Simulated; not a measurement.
# How long does r²SCAN take for KF5?

The system is a crystal of composition KF5. A run at the r²SCAN level (12 atoms, 9×9×9 k mesh) took 65 s, on 1 thread of an AMD EPYC 9R45 (Zen 5).

Cell: 12 atoms, space group I4_1/a, edges of 7.897 Å, angles of 139.4°, 139.4° and 58.7°, 17.19 Å³ per atom. Single points with forces, stress, populations and field gradients, computed with an electronic-structure code. Settings: a 9×9×9 k mesh; no spin polarisation.

| Method | Basis | Gap (eV) | Pressure (GPa) | Largest force (eV/Å) | Wall time | Hardware | Notes |
| --- | --- | --- | --- | --- | --- | --- | --- |
| PBE | PAW, 420 eV | none | −1.3 | 0.473 | 83 s | 1 thread, Arm Neoverse V2 |  |
| r²SCAN | PAW, 500 eV | none | −3.6 | 0.626 | 65 s | 1 thread, AMD EPYC 9R45 (Zen 5) | also fields on a grid |

No cost ratio is given, since the runs differ in hardware and settings.

The r²SCAN run was launched with `dft run input.yaml --threads 1 --pin off --max-ram 3072MiB --backend cpu --events-out ev --progress --plain --runs-dir out`.

Times are wall-clock times, each measured once on a host shared with other jobs, which makes it rough. The program was a development build of December 2026, and later builds may differ in speed. The results hold for the settings shown, and need not be converged.
